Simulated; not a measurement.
# C8H10O at 8 levels of theory: results, times and hardware

C8H10O (SMILES CCc1ccccc1O) has 19 atoms, and is taken here as neutral and with spin multiplicity 1. A run at the CCSD(T)/cc-pVDZ level (167 basis functions) needed 74 s, on 4 threads of an Arm Neoverse V2.

Neighbour distances: C–O 1.37 Å, C–C 1.39 to 1.53 Å, O–H 0.96 Å, C–H 1.08 to 1.09 Å. Single points, run with an electronic-structure code. Hardware for each run: 4 threads of an Arm Neoverse V2.

| Method | Basis | Energy (hartree) | Dipole (D) | Wall time | Notes |
| --- | --- | --- | --- | --- | --- |
| PBE-D4 | def2-TZVPP | −385.77287 | 1.10 | 6.0 s | also forces |
| r²SCAN-D4 | def2-TZVPP | −386.03231 | 1.09 | 11 s | also forces |
| B3LYP-D4 | def2-TZVPP | −386.28729 | 1.09 | 13 s | also forces |
| PBE0-D4 | def2-TZVPP | −385.80765 | 1.08 | 12 s | also forces |
| ωB97M-V | def2-TZVPP | −386.08700 | 1.09 | 27 s | also forces |
| B2PLYP | def2-TZVPP | −385.91687 | – | 17 s |  |
| MP2 | cc-pVTZ-DK (401 functions) | −385.47414 | – | 13 s | scalar-relativistic |
| CCSD(T) | cc-pVDZ (167 functions) | −385.03365 | – | 74 s |  |

With matching settings and hardware, r²SCAN-D4/def2-TZVPP took about 1.8 times as long as PBE-D4/def2-TZVPP, and ωB97M-V/def2-TZVPP about 4.5 times. No ratio to PBE-D4/def2-TZVPP is drawn for B2PLYP/def2-TZVPP, MP2/cc-pVTZ-DK or CCSD(T)/cc-pVDZ, since the runs differ in settings.

The CCSD(T)/cc-pVDZ run was launched with `dft run input.yaml --threads 4 --pin off --max-ram 11264MiB --backend cpu --events-out ev --progress --plain --runs-dir out`.

Times are wall-clock times, each measured once on a shared host, where other jobs can slow it. The program was a development build of December 2026, and later builds may differ in speed. Unless noted, its times include a search for a lower state from other starts. Results belong to these settings; their convergence is not shown here.
